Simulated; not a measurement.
# LiBSiH5S: results and run times by method

LiBSiH5S has 9 atoms, and is taken here with a charge of +1 and with spin multiplicity 1. A run at the CCSD(T)/def2-TZVPP level (204 basis functions) needed 40 s, on 2 threads of an Arm Neoverse V2. Every run below took under a minute.

Neighbour distances include: B–S 1.63 Å, Li–S 2.34 Å, B–Si 2.00 Å, Si–H 1.48 Å. No bond of normal length joins LiBSiH3S and H2, which come within 2.02 Å. Single points, run with an electronic-structure code. Settings: def2-TZVPP (204 functions). Hardware for each run: 2 threads of an Arm Neoverse V2.
- PBE-D4: 1.9 s; energy −722.48259 hartree
- r²SCAN-D4: 4.3 s; energy −722.79896 hartree
- B3LYP-D4: 2.6 s; energy −722.94401 hartree
- PBE0-D4: 2.7 s; energy −722.55608 hartree, HOMO–LUMO gap 6.67 eV
- ωB97M-V: 9.5 s; energy −722.79672 hartree
- CCSD(T) (11 frozen orbitals): 40 s; energy −721.87228 hartree, correlation energy −0.51742 hartree

On like hardware and at like settings, r²SCAN-D4 took about 2.2 times as long as PBE-D4, ωB97M-V about 4.9 times and CCSD(T) about 21 times.

The CCSD(T) run was launched with `dft run in.yaml --threads 2 --pin off --events-out ev --progress --plain --max-ram 4352MiB`.

Times are wall-clock times, each measured once on a shared host, where other jobs can slow it. The times of the program are those of a development build of December 2026. Unless noted, its times include a search for a lower state from other starts. The results hold for the settings shown, and need not be converged.
